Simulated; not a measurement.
B3N3H6 at 7 levels of theory: results, times and hardware

B3N3H6 has 12 atoms, and is taken here with a charge of +1 and with spin multiplicity 2. A run at the MP2/def2-SVP level (114 basis functions) took 4.8 s, on 1 thread of an AMD EPYC 9R45 (Zen 5). Every run below took under a minute.

Neighbour distances: B–N 1.39 to 1.51 Å, N–H 1.02 to 1.03 Å, B–H 1.19 to 1.20 Å. Single points, computed with an electronic-structure code. Settings: def2-SVP (114 functions); unrestricted. Each one ran with 1 thread of an AMD EPYC 9R45 (Zen 5).

Method   Energy (hartree)  Correlation energy (hartree)  Wall time  Notes
PBE      −241.80181        –                             5.1 s
r²SCAN   −241.98499        –                             7.8 s
HF       −240.66564        –                             2.4 s
B3LYP    −242.14424        –                             4.5 s
PBE0-D4  −241.84036        –                             4.8 s
ωB97M-V  −242.02637        –                             14 s
MP2      −241.35267        −0.68702                      4.8 s      6 frozen orbitals

No ratio to PBE is drawn for the higher levels, because of searches for a lower state.

The MP2 run was launched with:
    dft run run.yaml --threads 1 --pin off --max-ram 3480MiB --events-out events.jsonl --progress --plain --runs-dir runs

Each time is the wall time of a single run on a host shared with other jobs, which makes it rough. The program was a development build of December 2026, and later builds may differ in speed. Unless noted, its times include a search for a lower state from other starts. Results belong to these settings; their convergence is not shown here.
